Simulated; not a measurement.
# The cost of calculations on C3H9B2Br

C3H9B2Br (SMILES CCBCBBr) has 15 atoms, and is taken here as neutral and with spin multiplicity 1. A run at the CCSD(T)/def2-SVP level (147 basis functions) took 32 s, on 4 threads of an Arm Neoverse V1.

Neighbour distances include: B–Br 1.93 Å, C–C 1.53 Å, B–C 1.55 to 1.58 Å, C–H 1.10 to 1.11 Å. Single points, run with an electronic-structure code. Each one ran with 4 threads of an Arm Neoverse V1.

| Method | Basis | Energy (hartree) | Correlation energy (hartree) | Wall time | Notes |
| --- | --- | --- | --- | --- | --- |
| MP2 | def2-TZVPP (329 functions) | −2741.72677 | −1.00188 | 8.4 s | 14 frozen orbitals |
| CCSD(T) | def2-SVP (147 functions) | −2741.15045 | −0.91896 | 32 s | 14 frozen orbitals |

No ratio is drawn from the two times, since the runs differ in settings.

Another geometry was used too. Neighbour distances include: B–Br 1.87 Å, C–C 1.53 Å, B–C 1.56 to 1.59 Å, C–H 1.09 to 1.10 Å. Single point, computed with an electronic-structure code. Settings: def2-SVP (147 functions); no search from other starts. r²SCAN-D4 took 2.0 s on 4 threads of an Arm Neoverse V1. Result: energy −2743.06486 hartree.

The CCSD(T)/def2-SVP run was launched with `dft run input.yaml --threads 4 --pin off --max-ram 7830MiB --events-out events.jsonl --progress --plain --runs-dir runs`.

Times are wall-clock times, each measured once on a host shared with other jobs, which makes it rough. The times of the program are those of a development build of December 2026. Unless noted, its times include a search for a lower state from other starts. The results hold for the settings shown, and need not be converged.
